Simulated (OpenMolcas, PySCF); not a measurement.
The cost of calculations on CH4AlO2

CH4AlO2 (SMILES C[O][Al][OH]) has 8 atoms, and is taken here as neutral and with spin multiplicity 4, which need not be its ground state. A run at the B3LYP/6-311+G** level (120 basis functions) needed 1.7 min in OpenMolcas, on 1 thread of an Arm Neoverse V2.

Neighbour distances: Al–O 1.68 to 1.70 Å, C–O 1.39 Å, O–H 0.96 Å, C–H 1.09 to 1.10 Å. Single points, run with OpenMolcas 26.06. Settings: 6-311+G** (120 functions); unrestricted. Hardware for each run: 1 thread of an Arm Neoverse V2.

Method  Energy (hartree)  Dipole (D)  Wall time
BLYP    −433.25954        2.66        98 s
PBE     −432.94860        2.72        97 s
TPSS    −433.32742        2.89        4.4 min
r²SCAN  −433.17314        2.99        2.8 min
HF      −431.77754        5.86        31 s
B3LYP   −433.31126        3.17        1.7 min
M06-2X  −433.17524        5.35        3.5 min
PBE0    −432.96027        3.56        1.8 min

With matching settings and hardware, r²SCAN took about 1.7 times as long as PBE, and PBE0 about 1.1 times.

The geometry is the same as above. Single points, run with PySCF 2.14.0. Settings: 6-311+G** (120 functions); unrestricted. Each run used 1 thread of an Arm Neoverse V2.

Method  Energy (hartree)  Dipole (D)
PBE     −432.94860        2.72
M06-L   −433.24907        2.87
B3LYP   −433.31126        3.17

The B3LYP (OpenMolcas) run was launched with:
    pymolcas test.inp > test.log

Each time is the wall time of a single run on a shared host, where other jobs can slow it. The results hold for the settings shown, and need not be converged.
